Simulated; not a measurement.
# How long does CCSD(T) take for C3HF2?

C3HF2 (SMILES FC#C[CH+]F) has 6 atoms, and is taken here with a charge of +1 and with spin multiplicity 1. A run at the CCSD(T)/def2-TZVP level (161 basis functions) needed 38 s, on 2 threads of an Arm Neoverse V1.

Neighbour distances: C–F 1.23 to 1.27 Å, C–C 1.23 to 1.36 Å, C–H 1.10 Å. Single points, run with an electronic-structure code. Each one ran with 2 threads of an Arm Neoverse V1.
- r²SCAN-D4 (def2-SVP, 75 functions; no search from other starts): 1.1 s; energy −313.75408 hartree
- HF (STO-3G, 26 functions): 0.10 s; energy −308.48642 hartree

No cost ratio is given, since the runs differ in settings.

Another geometry was used too. Neighbour distances: C–F 1.23 to 1.27 Å, C–C 1.22 to 1.36 Å, C–H 1.10 Å. Single point, run with an electronic-structure code. Settings: def2-TZVP (161 functions). CCSD(T) (5 frozen orbitals) took 38 s on 2 threads of an Arm Neoverse V1. Result: energy −313.71834 hartree, correlation energy −0.96260 hartree.

The CCSD(T)/def2-TZVP run was launched with `dft run input.yaml --threads 2 --pin off --max-ram 4350MiB --events-out events.jsonl --progress --plain --runs-dir runs`.

Times are wall-clock times, each measured once on a host shared with other jobs, which makes it rough. The times of the program are those of a development build of December 2026. Unless noted, its times include a search for a lower state from other starts. Results belong to these settings; their convergence is not shown here.
